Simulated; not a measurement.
# C5H12OS at 4 levels of theory: results, times and hardware

C5H12OS (SMILES CC(C)(CO)CS) has 19 atoms, and is taken here as neutral and with spin multiplicity 1. A run at the CCSD(T)/def2-SVP level (162 basis functions) finished in 59 s, on 4 threads of an Arm Neoverse V1. Every run below took under five minutes.

Neighbour distances include: C–S 1.85 Å, C–O 1.40 Å, C–C 1.54 to 1.55 Å, S–H 1.35 Å. Single points, run with an electronic-structure code. Each run used 4 threads of an Arm Neoverse V1.
- PBE0 (def2-SVPD, 246 functions; also forces): 9.6 s; energy −670.41470 hartree, HOMO–LUMO gap 7.17 eV, dipole 2.53 D
- MP2 (def2-TZVPP, 396 functions; 11 frozen orbitals): 14 s; energy −670.13416 hartree, correlation energy −1.30658 hartree
- CCSD(T) (def2-SVP, 162 functions; 11 frozen orbitals): 59 s; energy −669.55193 hartree, correlation energy −1.16569 hartree

No ratio to PBE0/def2-SVPD is drawn for MP2/def2-TZVPP or CCSD(T)/def2-SVP, since the runs differ in settings.

Another geometry was used too. Neighbour distances include: C–S 1.84 Å, C–O 1.40 Å, C–C 1.53 to 1.54 Å, S–H 1.33 Å. Single point, run with an electronic-structure code. Settings: def2-SVP (162 functions); no search from other starts. r²SCAN-D4 took 2.7 s on 4 threads of an Arm Neoverse V1. Result: energy −670.65181 hartree.

The CCSD(T)/def2-SVP run was launched with `dft run input.yaml --threads 4 --pin off --max-ram 7830MiB --events-out events.jsonl --progress --plain --runs-dir runs`.

Times are wall-clock times, each measured once on a shared host, where other jobs can slow it. The program was a development build of December 2026, and later builds may differ in speed. Unless noted, its times include a search for a lower state from other starts. Results belong to these settings; their convergence is not shown here.
